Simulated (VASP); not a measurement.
# YCl2 at 2 levels of theory: results, times and hardware

The system is a crystal of composition YCl2. A run at the HSE06 level (6 atoms, 2×2×3 k mesh) took 17 min in VASP, with 1 MPI rank on an AMD EPYC (Zen 5).

Cell: 6 atoms, space group Pnnm, edges of 6.301, 6.493 and 4.241 Å, angles of 90°, 28.91 Å³ per atom. Single points with forces and stress, computed with VASP 6.6.1. Settings: no spin polarisation.

| Method | Basis | k mesh | Gap (eV) | Pressure (GPa) | Largest force (eV/Å) | Wall time | Hardware | Notes |
| --- | --- | --- | --- | --- | --- | --- | --- | --- |
| PBE | PAW (Cl, Y_sv), 520 eV | 3×3×4 | none | −1.8 | 0.025 | 79 s | 1 MPI rank, Intel Xeon Platinum 8259CL (Cascade Lake) | also fields on a grid |
| HSE06 | PAW (Cl, Y_sv), 400 eV | 2×2×3 | none | −2.8 | 0.034 | 17 min | 1 MPI rank, AMD EPYC (Zen 5) |  |

No cost ratio is given, since the runs differ in hardware and settings. The time of HSE06 includes a first step with PBE, which took 20 s.

Each step of the HSE06 run was launched with `mpirun -np 1 vasp_std > vasp.out`.

Times are wall-clock times, each measured once on a shared host, where other jobs can slow it. The 2×2×3 mesh is coarse, and a denser one would cost more. Results belong to these settings; their convergence is not shown here.
